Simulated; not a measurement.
# How long does CCSD(T) take for AlSi2NH5F?

AlSi2NH5F (SMILES N[SiH]1[AlH][SiH]1F) has 10 atoms, and is taken here as neutral and with spin multiplicity 1. A run at the CCSD(T)/def2-TZVPP level (258 basis functions) took 70 s, on 4 threads of an Intel Xeon Platinum 8488C (Sapphire Rapids).

Neighbour distances include: Si–Si 2.31 Å, Al–Si 2.32 to 2.51 Å, Si–F 1.61 Å, Si–N 1.71 Å. Single points, computed with an electronic-structure code. Hardware for each run: 4 threads of an Intel Xeon Platinum 8488C (Sapphire Rapids).

| Method | Basis | Energy (hartree) | Correlation energy (hartree) | HOMO–LUMO gap (eV) | Dipole (D) | Wall time | Notes |
| --- | --- | --- | --- | --- | --- | --- | --- |
| LDA | def2-TZVPP (258 functions) | −974.69116 | – | 3.14 | – | 1.3 s |  |
| BLYP-D4 | def2-TZVPP (258 functions) | −979.13881 | – | 3.23 | – | 1.9 s |  |
| B97M-V | def2-TZVPP (258 functions) | −978.91326 | – | 3.62 | – | 5.5 s |  |
| r²SCAN-D4 | def2-TZVPP (258 functions) | −979.00614 | – | 3.59 | 2.59 | 3.5 s | also forces |
| HSE06-D4 | def2-TZVPP (258 functions) | −978.61877 | – | 4.18 | – | 3.6 s |  |
| LC-ωPBE | def2-TZVPP (258 functions) | −978.78713 | – | 9.26 | – | 2.4 s |  |
| PBE0-D4 | def2-TZVPP (258 functions) | −978.64516 | – | 4.93 | – | 3.4 s |  |
| B2PLYP | def2-TZVPP (258 functions) | −978.69220 | – | – | – | 5.0 s | 17 frozen orbitals |
| MP2 | def2-QZVPP (474 functions) | −977.57993 | −0.84937 | – | – | 17 s | 17 frozen orbitals |
| RPA@PBE | def2-TZVPP (258 functions) | −977.94043 | −1.31587 | – | – | 4.6 s | 17 frozen orbitals |
| CCSD(T) | def2-TZVPP (258 functions) | −977.55984 | −0.86145 | – | – | 70 s | 17 frozen orbitals |

With matching settings and hardware, B2PLYP/def2-TZVPP took about 3.8 times as long as LDA/def2-TZVPP, RPA@PBE/def2-TZVPP about 3.6 times and CCSD(T)/def2-TZVPP about 54 times. No ratio to LDA/def2-TZVPP is drawn for r²SCAN-D4/def2-TZVPP or MP2/def2-QZVPP, since the runs differ in settings.

Times are wall-clock times, each measured once on a host shared with other jobs, which makes it rough. The times of the program are those of a development build of December 2026. Unless noted, its times include a search for a lower state from other starts. The results hold for the settings shown, and need not be converged.
